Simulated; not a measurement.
C3H9FGe: results and run times by method

C3H9FGe (SMILES C[CH2][GeH]([CH3])[F]) has 14 atoms, and is taken here as neutral and with spin multiplicity 1. A run at the CCSD(T)/def2-SVP level (133 basis functions) finished in 41 s, on 2 threads of an Arm Neoverse V2. Every run below took under a minute.

Neighbour distances include: Ge–F 1.79 Å, Ge–C 1.94 to 1.95 Å, C–C 1.52 Å, Ge–H 1.54 Å. Single points, computed with an electronic-structure code. Each run used 2 threads of an Arm Neoverse V2.

Method   Basis                       Energy (hartree)  Correlation energy (hartree)  HOMO–LUMO gap (eV)  Dipole (D)  Wall time  Notes
PBE0     def2-SVPD (193 functions)   −2295.71619       –                             8.78                2.84        9.9 s      also forces
MP2      def2-TZVPP (298 functions)  −2294.83874       −1.04552                      –                   –           12 s       13 frozen orbitals
CCSD(T)  def2-SVP (133 functions)    −2294.19502       −0.92584                      –                   –           41 s       13 frozen orbitals

No ratio to PBE0/def2-SVPD is drawn for MP2/def2-TZVPP or CCSD(T)/def2-SVP, since the runs differ in settings.

Another geometry was used too. Neighbour distances include: Ge–F 1.77 Å, Ge–C 1.98 to 1.99 Å, C–C 1.52 Å, Ge–H 1.52 Å. Single point, run with an electronic-structure code. Settings: def2-SVP (133 functions); no search from other starts. r²SCAN-D4 took 5.1 s on 2 threads of an Intel Xeon at 2.5 GHz (Skylake/Cascade Lake). Result: energy −2296.07420 hartree.

The CCSD(T)/def2-SVP run was launched with:
    dft run input.yaml --threads 2 --pin off --max-ram 4350MiB --events-out events.jsonl --progress --plain --runs-dir runs

Each time is the wall time of a single run on a shared host, where other jobs can slow it. The program was a development build of December 2026, and later builds may differ in speed. Unless noted, its times include a search for a lower state from other starts. The results hold for the settings shown, and need not be converged.
